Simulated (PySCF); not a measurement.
# What OPBE and PBE0 cost for C5H8F3P

C5H8F3P (SMILES CC(C)C=PC(F)(F)F) has 17 atoms, and is taken here as neutral and with spin multiplicity 1. An NMR calculation at the PBE0/pcSseg-1 level (200 basis functions) finished in 33 s in PySCF, on 1 thread of an Arm Neoverse V2.

Neighbour distances: C–P 1.67 to 1.91 Å, C–F 1.34 Å, C–C 1.49 to 1.53 Å, C–H 1.09 Å. NMR calculations with field gradients, computed with PySCF 2.14.0 (with in-house routines). Settings: pcSseg-1 (200 functions); density fitting. Each one ran with 1 thread of an Arm Neoverse V2.

| Method | Mean C shielding (ppm) | Mean H shielding (ppm) | HOMO–LUMO gap (eV) | Wall time | Notes |
| --- | --- | --- | --- | --- | --- |
| OPBE | 100.4 | 29.22 | 3.91 | 42 s | also a triplet excitation |
| PBE0 | 95.8 | 29.27 | 5.76 | 33 s | also fields on a grid |

No ratio is drawn from the two times, since the runs differ in settings.

Times are wall-clock times, each measured once on a host shared with other jobs, which makes it rough. Results belong to these settings; their convergence is not shown here.
